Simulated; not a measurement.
# Timings for SiHTeO: PBE, CCSD(T) and more

SiHTeO (SMILES O=[Si+][TeH]) has 4 atoms, and is taken here with a charge of +1 and with spin multiplicity 1. A run at the CCSD(T)/def2-TZVPP level (137 basis functions) finished in 10 s, on 2 threads of an Arm Neoverse V1.

Neighbour distances: Si–Te 2.40 Å, Si–O 1.49 Å, Te–H 1.67 Å. Single points, computed with an electronic-structure code. Settings: def2-TZVPP (137 functions); core potential. Hardware for each run: 2 threads of an Arm Neoverse V1.

| Method | Energy (hartree) | Correlation energy (hartree) | HOMO–LUMO gap (eV) | Wall time | Notes |
| --- | --- | --- | --- | --- | --- |
| PBE-D4 | −632.86018 | – | – | 1.8 s |  |
| r²SCAN-D4 | −633.12164 | – | – | 3.1 s |  |
| B3LYP-D4 | −633.19010 | – | – | 1.9 s |  |
| PBE0-D4 | −632.88576 | – | 4.53 | 1.9 s |  |
| ωB97M-V | −633.00965 | – | – | 6.5 s |  |
| CCSD(T) | −631.92575 | −0.80588 | – | 10 s | 10 frozen orbitals |

On like hardware and at like settings, r²SCAN-D4 took about 1.7 times as long as PBE-D4, ωB97M-V about 3.6 times and CCSD(T) about 5.6 times.

The CCSD(T) run was launched with `dft run in.yaml --threads 2 --pin off --events-out ev --progress --plain --max-ram 4352MiB`.

Each time is the wall time of a single run on a shared host, where other jobs can slow it. The program was a development build of December 2026, and later builds may differ in speed. Unless noted, its times include a search for a lower state from other starts. The results hold for the settings shown, and need not be converged.
